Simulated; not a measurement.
C2H11BO2Si at 11 levels of theory: results, times and hardware

C2H11BO2Si has 17 atoms, and is taken here as neutral and with spin multiplicity 1. A run at the CCSD(T)/def2-SVP level (143 basis functions) finished in 19 s, on 4 threads of an Arm Neoverse V2. Every run below took under a minute.

Neighbour distances include: Si–O 1.65 Å, B–O 1.37 Å, B–C 1.57 to 1.58 Å, Si–H 1.48 to 1.49 Å. No bond of normal length joins C2H7BO and SiH4O, which come within 2.88 Å. Single points, computed with an electronic-structure code. Hardware for each run: 4 threads of an Arm Neoverse V2.

Method        Basis                       Energy (hartree)  Correlation energy (hartree)  HOMO–LUMO gap (eV)  Dipole (D)  Wall time  Notes
LDA           def2-TZVPP (351 functions)  −544.50949        –                             5.78                –           1.9 s
revPBE-D4     def2-TZVPP (351 functions)  −547.72739        –                             5.97                –           3.2 s
B97M-V        def2-TZVPP (351 functions)  −547.74148        –                             6.49                –           13 s
r²SCAN-D4     def2-TZVPP (351 functions)  −547.67675        –                             6.71                2.33        7.0 s      also forces
CAM-B3LYP-D4  def2-TZVPP (351 functions)  −547.75173        –                             10.52               –           5.5 s
HSE06-D4      def2-TZVPP (351 functions)  −547.40646        –                             7.43                –           5.0 s
PBE0-D4       def2-TZVPP (351 functions)  −547.42819        –                             8.21                –           4.6 s
PBE-QIDH      def2-TZVPP (351 functions)  −547.30496        –                             –                   –           9.5 s      10 frozen orbitals
MP2           def2-TZVPP (351 functions)  −546.79708        −1.08092                      –                   –           6.0 s      10 frozen orbitals
RPA@PBE       def2-TZVPP (351 functions)  −547.45677        −1.80912                      –                   –           9.0 s      10 frozen orbitals
CCSD(T)       def2-SVP (143 functions)    −546.26343        −0.95803                      –                   –           19 s       10 frozen orbitals

On like hardware and at like settings, PBE-QIDH/def2-TZVPP took about 5.0 times as long as LDA/def2-TZVPP, MP2/def2-TZVPP about 3.2 times and RPA@PBE/def2-TZVPP about 4.7 times. No ratio to LDA/def2-TZVPP is drawn for r²SCAN-D4/def2-TZVPP or CCSD(T)/def2-SVP, since the runs differ in settings.

The CCSD(T)/def2-SVP run was launched with:
    dft run in.yaml --threads 4 --pin off --events-out ev --progress --plain --max-ram 11315MiB

Times are wall-clock times, each measured once on a shared host, where other jobs can slow it. The program was a development build of December 2026, and later builds may differ in speed. Unless noted, its times include a search for a lower state from other starts. The results hold for the settings shown, and need not be converged.
